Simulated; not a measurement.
# How long does CCSD(T) take for GaSiH4SeF?

GaSiH4SeF (SMILES F[SiH]([GaH2])[SeH]) has 8 atoms, and is taken here as neutral and with spin multiplicity 1. A run at the CCSD(T)/def2-TZVPP level (225 basis functions) took 2.3 min, on 4 threads of an Arm Neoverse V2. Every run below took under five minutes.

Neighbour distances include: Si–Se 2.29 Å, Ga–Si 2.39 Å, Si–F 1.61 Å, Se–H 1.47 Å. Single points, run with an electronic-structure code. Each run used 4 threads of an Arm Neoverse V2.

| Method | Basis | Energy (hartree) | Correlation energy (hartree) | HOMO–LUMO gap (eV) | Dipole (D) | Wall time | Notes |
| --- | --- | --- | --- | --- | --- | --- | --- |
| LDA | def2-TZVPP (225 functions) | −4710.01029 | – | 3.09 | – | 1.0 s |  |
| revPBE-D4 | def2-TZVPP (225 functions) | −4717.86271 | – | 3.29 | – | 1.7 s |  |
| B97M-V | def2-TZVPP (225 functions) | −4717.36699 | – | 3.56 | – | 8.0 s |  |
| r²SCAN-D4 | def2-TZVPP (225 functions) | −4718.19367 | – | 3.66 | 0.97 | 4.5 s | also forces |
| HSE06-D4 | def2-TZVPP (225 functions) | −4717.52169 | – | 4.26 | – | 3.5 s |  |
| LC-ωPBE | def2-TZVPP (225 functions) | −4717.55574 | – | 9.53 | – | 2.9 s |  |
| PBE0-D4 | def2-TZVPP (225 functions) | −4717.53041 | – | 5.01 | – | 3.3 s |  |
| B2PLYP | def2-TZVPP (225 functions) | −4717.35951 | – | – | – | 5.5 s | 24 frozen orbitals |
| MP2 | def2-QZVPP (425 functions) | −4715.48984 | −1.45993 | – | – | 18 s | 24 frozen orbitals |
| RPA@PBE | def2-TZVPP (225 functions) | −4715.23318 | −1.38646 | – | – | 4.2 s | 24 frozen orbitals |
| CCSD(T) | def2-TZVPP (225 functions) | −4714.85951 | −0.93159 | – | – | 2.3 min | 24 frozen orbitals |

On like hardware and at like settings, B2PLYP/def2-TZVPP took about 5.5 times as long as LDA/def2-TZVPP, RPA@PBE/def2-TZVPP about 4.2 times and CCSD(T)/def2-TZVPP about 140 times. No ratio to LDA/def2-TZVPP is drawn for r²SCAN-D4/def2-TZVPP or MP2/def2-QZVPP, since the runs differ in settings.

The CCSD(T)/def2-TZVPP run was launched with `dft run in.yaml --threads 4 --pin off --events-out ev --progress --plain --max-ram 10444MiB`.

Each time is the wall time of a single run on a shared host, where other jobs can slow it. The times of the program are those of a development build of December 2026. Unless noted, its times include a search for a lower state from other starts. Results belong to these settings; their convergence is not shown here.
